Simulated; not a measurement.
# What PBE and r²SCAN cost for BrF3

The system is a crystal of composition BrF3. A relaxation of cell and atoms at the r²SCAN+rVV10 level (8 atoms, 6×6×6 k mesh) finished in 40 s, on 2 threads of an AMD EPYC 7R13 (Zen 3). Every run below took under five minutes.

Starting cell: 8 atoms, space group Pm-3m, edges of 5.964 Å, angles of 59.9°, 18.72 Å³ per atom. Relaxation of cell and atoms, run with an electronic-structure code. Settings: plane waves to 500 eV with PAW; a 6×6×6 k mesh; no spin polarisation. r²SCAN+rVV10 took 40 s on 2 threads of an AMD EPYC 7R13 (Zen 3). Result: relaxed volume 18.82 Å³/atom, no gap.

Starting cell: 4 atoms, space group R-3m, edges of 4.262 Å, angles of 89.3°, 19.35 Å³ per atom. Relaxation of cell and atoms, run with an electronic-structure code. Settings: plane waves to 420 eV with PAW; a 12×12×12 k mesh; no spin polarisation. PBE took 83 s on 1 thread of an Arm Neoverse V2. Result: relaxed volume 19.47 Å³/atom, no gap.

The r²SCAN+rVV10 run was launched with `dft run input.yaml --threads 2 --pin off --max-ram 29491MiB --backend cpu --events-out ev --progress --plain --runs-dir out`.

Each time is the wall time of a single run on a host shared with other jobs, which makes it rough. The times of the program are those of a development build of December 2026. Results belong to these settings; their convergence is not shown here.
